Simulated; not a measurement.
# What PBE and RPA@PBE cost for Ge4Si2

Ge4Si2 has 6 atoms, and is taken here with a charge of +1 and with spin multiplicity 2. A run at the RPA@PBE/def2-TZVP level (266 basis functions) needed 19 s, on 4 threads of an Arm Neoverse V1, building on an earlier run. Every run below took under a minute.

Neighbour distances: Ge–Ge 2.49 to 2.57 Å, Ge–Si 2.35 to 2.47 Å. Single points, run with an electronic-structure code. Settings: def2-TZVP (266 functions); unrestricted; no search from other starts; started from an earlier run. Hardware for each run: 4 threads of an Arm Neoverse V1.

| Method | Energy (hartree) | Correlation energy (hartree) | Wall time | Notes |
| --- | --- | --- | --- | --- |
| PBE-D4 | −8885.27707 | – | 12 s | also forces |
| revPBE-D4 | −8886.07135 | – | 11 s |  |
| r²SCAN-D4 | −8886.69330 | – | 32 s |  |
| HF | −8879.05599 | – | 35 s |  |
| PBE0-D4 | −8885.50382 | – | 42 s |  |
| MP2 | −8880.20270 | −1.14671 | 40 s | 46 frozen orbitals |
| RPA@PBE | −8880.67082 | −1.74169 | 19 s | 46 frozen orbitals |

No ratio to PBE-D4 is drawn for the higher levels, since the runs differ in settings. ⟨S²⟩ of the unrestricted determinant reaches 1.34, against 0.75 for a pure spin state.

The RPA@PBE run was launched with `dft run in.yaml --threads 4 --pin off --events-out ev --progress --plain --max-ram 4787MiB`.

Times are wall-clock times, each measured once on a shared host, where other jobs can slow it. The times of the program are those of a development build of December 2026. The results hold for the settings shown, and need not be converged.
